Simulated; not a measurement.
# CdIn15P15: results and run times by method

The system is a supercell of composition CdIn15P15 with a charge of +2 per cell. A run at the HSE06 level (31 atoms, 1×1×1 shifted k mesh) needed 25 s, on 8 threads of an Intel Xeon 6975P-C (Granite Rapids), building on an earlier run. Every run below took under a minute.

Cell: 31 atoms, edges of 10.233 Å, angles of 109.5°, 26.61 Å³ per atom. Single points with forces, computed with an electronic-structure code. Settings: a 1×1×1 shifted k mesh; no spin polarisation. Hardware for each run: 8 threads of an Intel Xeon 6975P-C (Granite Rapids).

| Method | Basis | Gap (eV) | Largest force (eV/Å) | Wall time | Notes |
| --- | --- | --- | --- | --- | --- |
| PBE | PAW (an earlier set), 550 eV | 1.34 | 0.006 | 4.4 s |  |
| r²SCAN | PAW (an earlier set), 500 eV | 1.49 | 0.075 | 5.6 s |  |
| HSE06 | PAW (an earlier set), 420 eV | – | 0.127 | 25 s | started from an earlier run; also populations and analysis of states |

No ratio to PBE is drawn for r²SCAN or HSE06, since the runs differ in settings. At one k point in this cell, the results of HSE06 may be off.

The HSE06 run was launched with `dft run input.yaml --threads 8 --pin off --max-ram 18841MiB --backend cpu --events-out ev --progress --plain --runs-dir out`.

Each time is the wall time of a single run on a host shared with other jobs, which makes it rough. The program was a development build of December 2026, and later builds may differ in speed. Gaps lie between the cell's highest filled and lowest empty level on the k mesh. The 1×1×1 mesh is coarse, and a denser one would cost more. Results belong to these settings; their convergence is not shown here.
